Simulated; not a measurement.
# Timings for Ag4Bi: PBE, RPA@PBE and more

Ag4Bi has 5 atoms, and is taken here with a charge of −1 and with spin multiplicity 1. A run at the RPA@PBE/def2-TZVPD level (216 basis functions) finished in 15 s, on 4 threads of an Arm Neoverse V1, building on an earlier run. Every run below took under a minute.

Neighbour distances: Ag–Bi 2.73 to 2.83 Å, Ag–Ag 2.67 to 3.01 Å. Single points, run with an electronic-structure code. Settings: def2-TZVPD (216 functions); no search from other starts; core potential; started from an earlier run. Each one ran with 4 threads of an Arm Neoverse V1.

| Method | Energy (hartree) | Correlation energy (hartree) | HOMO–LUMO gap (eV) | Wall time | Notes |
| --- | --- | --- | --- | --- | --- |
| PBE-D4 | −802.91621 | – | 1.02 | 4.5 s | also forces |
| revPBE-D4 | −803.14282 | – | 1.02 | 3.6 s |  |
| r²SCAN-D4 | −803.11409 | – | 1.22 | 9.5 s |  |
| BHLYP-D4 | −802.29604 | – | 3.12 | 8.0 s |  |
| HSE06-D4 | −802.78943 | – | 1.46 | 6.5 s |  |
| PBE0-D4 | −802.79232 | – | 2.14 | 6.5 s |  |
| MP2 | −800.58119 | −2.43745 | – | 8.0 s | 4 frozen orbitals |
| RPA@PBE | −801.13248 | −3.10422 | – | 15 s | 4 frozen orbitals |

No ratio to PBE-D4 is drawn for the higher levels, since the runs differ in settings.

The RPA@PBE run was launched with `dft run in.yaml --threads 4 --pin off --events-out ev --progress --plain --max-ram 4787MiB`.

Times are wall-clock times, each measured once on a host shared with other jobs, which makes it rough. The times of the program are those of a development build of December 2026. The results hold for the settings shown, and need not be converged.
